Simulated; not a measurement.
What PBE and RPA@PBE cost for Li6N2

Li6N2 has 8 atoms, and is taken here with a charge of −1 and with spin multiplicity 2. A run at the RPA@PBE/def2-TZVPD level (176 basis functions) took 7.0 s, on 4 threads of an Arm Neoverse V1, building on an earlier run. Every run below took under a minute.

Neighbour distances: Li–N 1.76 to 1.91 Å, Li–Li 2.21 to 3.00 Å. Single points, run with an electronic-structure code. Settings: unrestricted; no search from other starts. Each run used 4 threads of an Arm Neoverse V1.

Method     Basis                       Energy (hartree)  Correlation energy (hartree)  Wall time  Notes
LDA        def2-TZVPD (176 functions)  −153.05014        –                             1.9 s      started from an earlier run
PBE-D4     def2-TZVPD (176 functions)  −154.47118        –                             3.7 s      started from an earlier run
r²SCAN-D4  def2-TZVPD (176 functions)  −154.63253        –                             7.5 s      started from an earlier run
HF         STO-3G (40 functions)       −151.59290        –                             0.25 s
B3LYP-D4   def2-TZVPD (176 functions)  −154.77063        –                             10 s       started from an earlier run
BHLYP-D4   def2-TZVPD (176 functions)  −154.61932        –                             14 s       started from an earlier run
PBE0-D4    def2-TZVPD (176 functions)  −154.46333        –                             7.0 s      started from an earlier run
PBE-QIDH   def2-TZVPD (176 functions)  −154.43449        –                             16 s       2 frozen orbitals; started from an earlier run
MP2        def2-TZVPD (176 functions)  −154.27486        −0.61063                      3.8 s      2 frozen orbitals; started from an earlier run
RPA@PBE    def2-TZVPD (176 functions)  −154.81906        −1.28055                      7.0 s      2 frozen orbitals; started from an earlier run

No ratio to PBE-D4/def2-TZVPD is drawn for the higher levels, because of a start from an earlier run. The highest filled level lies above zero in at least one run, where the extra charge is then held only by the finite basis. ⟨S²⟩ of the unrestricted determinant reaches 2.75, against 0.75 for a pure spin state.

The RPA@PBE/def2-TZVPD run was launched with:
    dft run in.yaml --threads 4 --pin off --events-out ev --progress --plain --max-ram 3916MiB

Times are wall-clock times, each measured once on a shared host, where other jobs can slow it. The program was a development build of December 2026, and later builds may differ in speed. The results hold for the settings shown, and need not be converged.
